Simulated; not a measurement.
# Ta2H4O7 at 6 levels of theory: results, times and hardware

Ta2H4O7 has 13 atoms, and is taken here as neutral and with spin multiplicity 1. A run at the MP2/def2-TZVP level (321 basis functions) took 20 s, on 4 threads of an Arm Neoverse N1, building on an earlier run. Every run below took under a minute.

Neighbour distances include: Ta–Ta 3.31 Å, Ta–O 1.73 to 2.68 Å, O–O 1.42 to 1.46 Å, Ta–H 1.77 to 1.79 Å. Single points, computed with an electronic-structure code. Settings: def2-TZVP (321 functions); no search from other starts; core potential; started from an earlier run. Each run used 4 threads of an Arm Neoverse N1.

| Method | Energy (hartree) | Correlation energy (hartree) | HOMO–LUMO gap (eV) | Dipole (D) | Wall time | Notes |
| --- | --- | --- | --- | --- | --- | --- |
| PBE-D4 | −643.01189 | – | 3.23 | 2.14 | 11 s | also forces |
| r²SCAN-D4 | −643.27802 | – | 3.67 | – | 17 s |  |
| HSE06-D4 | −642.83658 | – | 4.93 | – | 17 s |  |
| PBE0-D4 | −642.86141 | – | 5.72 | – | 20 s |  |
| r²SCAN0-D4 | −643.04479 | – | 6.02 | – | 25 s |  |
| MP2 | −641.91909 | −2.40747 | – | – | 20 s | 7 frozen orbitals |

No ratio to PBE-D4 is drawn for the higher levels, since the runs differ in settings.

The MP2 run was launched with `dft run in.yaml --threads 4 --pin off --events-out ev --progress --plain --max-ram 4787MiB`.

Each time is the wall time of a single run on a shared host, where other jobs can slow it. The times of the program are those of a development build of December 2026. Results belong to these settings; their convergence is not shown here.
